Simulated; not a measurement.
# How long does r²SCAN take for SnH?

The system is a crystal of composition SnH. A run at the r²SCAN level (8 atoms, 12×12×4 k mesh) finished in 75 s, on 1 thread of an Intel Xeon Platinum 8259CL (Cascade Lake).

Cell: 8 atoms, space group P6_3mc, edges of 4.726, 4.726 and 11.373 Å, angles of 90°, 90° and 120°, 27.50 Å³ per atom. Single points with forces and stress, computed with an electronic-structure code. Settings: no spin polarisation. Each one ran with 1 thread of an Intel Xeon Platinum 8259CL (Cascade Lake).

| Method | Basis | k mesh | Gap (eV) | Pressure (GPa) | Largest force (eV/Å) | Wall time |
| --- | --- | --- | --- | --- | --- | --- |
| PBE | PAW, 420 eV | 6×6×2 | none | 0.0 | 0.002 | 7.9 s |
| r²SCAN | PAW, 500 eV | 12×12×4 | 0.42 | −1.1 | 0.162 | 75 s |

No cost ratio is given, since the runs differ in settings.

The r²SCAN run was launched with `dft run input.yaml --threads 1 --pin off --max-ram 2560MiB --backend cpu --events-out ev --progress --plain --runs-dir out`.

Times are wall-clock times, each measured once on a host shared with other jobs, which makes it rough. The times of the program are those of a development build of December 2026. Gaps are read on the k mesh, which can miss the band edges. The results hold for the settings shown, and need not be converged.
